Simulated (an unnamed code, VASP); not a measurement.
# PbIBr: results and run times by method

The system is a crystal of composition PbIBr. A relaxation of cell and atoms at the r²SCAN+rVV10 level (6 atoms, 6×4×4 k mesh) took 6.8 min in the unnamed code, on 2 threads of an AMD EPYC 7R43 (Zen 3).

Starting cell: 6 atoms, space group Pmmn, edges of 4.456, 5.985 and 9.200 Å, angles of 90°, 40.89 Å³ per atom. Relaxation of cell and atoms, run with the unnamed code. Further output: fields on a grid. Settings: plane waves to 500 eV with PAW; a 6×4×4 k mesh; no spin polarisation. r²SCAN+rVV10 took 6.8 min on 2 threads of an AMD EPYC 7R43 (Zen 3). Result: relaxed volume 39.75 Å³/atom, gap 2.47 eV.

The cell is the same as at the start above. Single point with forces and stress, computed with VASP 6.6.1. Settings: plane waves to 500 eV with PAW (Br, I, Pb_d); a 6×4×2 k mesh; no spin polarisation; PBEsol with 1 MPI rank on an Intel Xeon. Result: gap 2.18 eV, pressure 0.0 GPa, largest force 0.005 eV/Å.

The r²SCAN+rVV10 run was launched with `dft run input.yaml --threads 2 --pin off --max-ram 2211MiB --backend cpu --events-out ev --progress --plain --runs-dir out`.

Times are wall-clock times, each measured once on a shared host, where other jobs can slow it. The times of the unnamed code are those of a development build of December 2026. Gaps are read on the k mesh, which can miss the band edges. The results hold for the settings shown, and need not be converged.
